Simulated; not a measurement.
# SiH4: results and run times by method

SiH4 has 5 atoms, and is taken here as neutral and with spin multiplicity 1. A geometry optimisation at the B3LYP-D4/def2-SVP level (38 basis functions) needed 6.0 s, on 1 thread of an AMD EPYC 7R43 (Zen 3). Every run below took under ten seconds.

Neighbour distances at the start: Si–H 1.54 Å, H–H 0.72 Å. No bond of normal length joins SiH2 and H2, which come within 2.66 Å. Geometry optimisation, computed with an electronic-structure code. Settings: def2-SVP (38 functions). B3LYP-D4 took 6.0 s on 1 thread of an AMD EPYC 7R43 (Zen 3). Result: energy −291.72881 hartree, dipole 1.11 D.

Neighbour distances at the start: Si–H 1.54 Å, H–H 0.73 Å. No bond of normal length joins SiH2 and H2, which come within 2.63 Å. Geometry optimisation, run with an electronic-structure code. Settings: def2-TZVP (61 functions). LDA took 2.2 s on 1 thread of an Intel Xeon 6975P-C (Granite Rapids). Result: energy −290.59797 hartree, dipole 0.89 D.

The B3LYP-D4/def2-SVP run was launched with `dft run input.yaml --threads 1 --pin off --max-ram 2048MiB --backend cpu --events-out ev --progress --plain --runs-dir out`.

Times are wall-clock times, each measured once on a host shared with other jobs, which makes it rough. The program was a development build of December 2026, and later builds may differ in speed. Unless noted, its times include a search for a lower state from other starts. Results belong to these settings; their convergence is not shown here.
